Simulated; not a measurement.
# How long does PBE0 take for C3H8GeO?

C3H8GeO has 13 atoms, and is taken here as neutral and with spin multiplicity 3, which need not be its ground state. A run at the PBE0/def2-SVPD level (185 basis functions) finished in 18 s, on 2 threads of an Intel Xeon. Every run below took under a minute.

Neighbour distances include: Ge–O 1.83 Å, Ge–C 1.96 to 2.41 Å, C–O 1.44 Å, C–C 1.55 Å. Single point, run with an electronic-structure code. Settings: def2-SVPD (185 functions); unrestricted. PBE0 took 18 s on 2 threads of an Intel Xeon. Result: energy −2270.27058 hartree.

Another geometry was used too. Neighbour distances include: Ge–O 1.82 Å, Ge–C 1.99 to 2.42 Å, C–O 1.43 Å, C–C 1.53 Å. Single point, run with an electronic-structure code. Settings: def2-SVP (128 functions); unrestricted; no search from other starts. r²SCAN-D4 took 5.1 s on 2 threads of an Intel Xeon. Result: energy −2270.62996 hartree.

The PBE0/def2-SVPD run was launched with `dft run input.yaml --threads 2 --pin off --max-ram 4350MiB --events-out events.jsonl --progress --plain --runs-dir runs`.

Times are wall-clock times, each measured once on a host shared with other jobs, which makes it rough. The times of the program are those of a development build of December 2026. Unless noted, its times include a search for a lower state from other starts. The results hold for the settings shown, and need not be converged.
